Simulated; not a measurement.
# What HF and r²SCAN cost for C2H6ClSi

C2H6ClSi (SMILES C[CH][SiH2]Cl) has 10 atoms, and is taken here as neutral and with spin multiplicity 2. A run at the r²SCAN-D4/def2-SVP level (94 basis functions) finished in 4.5 s, on 2 threads of an Intel Xeon at 2.5 GHz (Skylake/Cascade Lake). Every run below took under ten seconds.

Neighbour distances include: Si–Cl 2.03 Å, Si–C 1.85 Å, C–C 1.48 Å, Si–H 1.47 Å. Single points, computed with an electronic-structure code. Settings: unrestricted. Each run used 2 threads of an Intel Xeon at 2.5 GHz (Skylake/Cascade Lake).

| Method | Basis | Energy (hartree) | Wall time | Notes |
| --- | --- | --- | --- | --- |
| r²SCAN-D4 | def2-SVP (94 functions) | −829.11092 | 4.5 s | no search from other starts |
| HF | STO-3G (34 functions) | −818.50950 | 0.55 s |  |

No cost ratio is given, since the runs differ in settings.

The r²SCAN-D4/def2-SVP run was launched with `dft run input.yaml --threads 2 --pin off --max-ram 4350MiB --events-out events.jsonl --progress --plain --runs-dir runs`.

Times are wall-clock times, each measured once on a host shared with other jobs, which makes it rough. The times of the program are those of a development build of December 2026. Unless noted, its times include a search for a lower state from other starts. Results belong to these settings; their convergence is not shown here.
